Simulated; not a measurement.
How long does r²SCAN take for SnAsPH5?

SnAsPH5 (SMILES [PH]=[SnH][AsH3]) has 8 atoms, and is taken here as neutral and with spin multiplicity 2. A run at the r²SCAN-D4/def2-SVP level (101 basis functions) took 3.9 s, on 2 threads of an Arm Neoverse V2. Every run below took under ten seconds.

Neighbour distances include: Sn–As 2.79 Å, Sn–P 2.51 Å, Sn–H 1.84 Å, As–H 1.48 to 1.49 Å. Single points, computed with an electronic-structure code. Settings: unrestricted. Hardware for each run: 2 threads of an Arm Neoverse V2.

Method     Basis                     Energy (hartree)  Wall time  Notes
r²SCAN-D4  def2-SVP (101 functions)  −2794.13879       3.9 s      no search from other starts; core potential
HF         STO-3G (59 functions)     −8512.33396       1.4 s

No ratio is drawn from the two times, since the runs differ in settings.

The r²SCAN-D4/def2-SVP run was launched with:
    dft run input.yaml --threads 2 --pin off --max-ram 4350MiB --events-out events.jsonl --progress --plain --runs-dir runs

Times are wall-clock times, each measured once on a host shared with other jobs, which makes it rough. The times of the program are those of a development build of December 2026. Unless noted, its times include a search for a lower state from other starts. The results hold for the settings shown, and need not be converged.
